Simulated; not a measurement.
# CH5FGeSiZn at 9 levels of theory: results, times and hardware

CH5FGeSiZn has 10 atoms, and is taken here with a charge of +1 and with spin multiplicity 2. A run at the CCSD(T)/def2-TZVPP level (286 basis functions) took 34 s, on one NVIDIA H100 GPU and 2 threads of an AMD EPYC 7R13 (Zen 3). Every run below took under a minute.

Neighbour distances include: Zn–Ge 2.34 Å, Ge–Si 2.31 Å, Zn–F 1.76 Å, Ge–C 2.03 Å. Single points, run with an electronic-structure code. Settings: unrestricted.

| Method | Basis | Energy (hartree) | Correlation energy (hartree) | Wall time | Hardware | Notes |
| --- | --- | --- | --- | --- | --- | --- |
| PBE-D4 | def2-TZVPP (286 functions) | −4285.75131 | – | 6.5 s | 1 × NVIDIA H100 + 2 threads, AMD EPYC 7R13 (Zen 3) |  |
| r²SCAN-D4 | def2-TZVPP (286 functions) | −4286.51347 | – | 6.0 s | 1 × NVIDIA H100 + 2 threads, AMD EPYC 7R13 (Zen 3) |  |
| B3LYP-D4 | def2-TZVPP (286 functions) | −4286.75413 | – | 6.5 s | 1 × NVIDIA H100 + 2 threads, AMD EPYC 7R13 (Zen 3) |  |
| PBE0-D4 | def2-TZVPP (286 functions) | −4285.85280 | – | 4.7 s | 1 × NVIDIA H100 + 2 threads, AMD EPYC 7R13 (Zen 3) |  |
| ωB97M-V | def2-TZVPP (286 functions) | −4286.33446 | – | 6.5 s | 1 × NVIDIA H100 + 2 threads, AMD EPYC 7R13 (Zen 3) |  |
| B2PLYP | def2-TZVPP (286 functions) | −4285.76085 | – | 5.5 s | 1 × NVIDIA H100 + 2 threads, AMD EPYC 7R13 (Zen 3) | 25 frozen orbitals |
| MP2 | def2-QZVPP (523 functions) | −4283.82832 | −1.60972 | 15 s | 1 × NVIDIA H100 + 2 threads, AMD EPYC 7R13 (Zen 3) | 25 frozen orbitals |
| RPA@HSE06 | def2-mTZVPP (164 functions) | −4283.22378 | −1.17511 | 20 s | 2 threads, AMD EPYC 7R13 (Zen 3) | 30 frozen orbitals |
| CCSD(T) | def2-TZVPP (286 functions) | −4283.41201 | −1.29486 | 34 s | 1 × NVIDIA H100 + 2 threads, AMD EPYC 7R13 (Zen 3) | 25 frozen orbitals |

No ratio to PBE-D4/def2-TZVPP is drawn for the higher levels, because of different hardware or settings or searches for a lower state.

The CCSD(T)/def2-TZVPP run was launched with `dft run in.yaml --threads 2 --pin off --events-out ev --progress --plain --max-ram 22528MiB --backend cuda --devices 0, --max-vram 18GiB`.

Times are wall-clock times, each measured once on a host shared with other jobs, which makes it rough. Other jobs may have used the GPU too. The program was a development build of December 2026, and later builds may differ in speed. Unless noted, its times include a search for a lower state from other starts. Results belong to these settings; their convergence is not shown here.
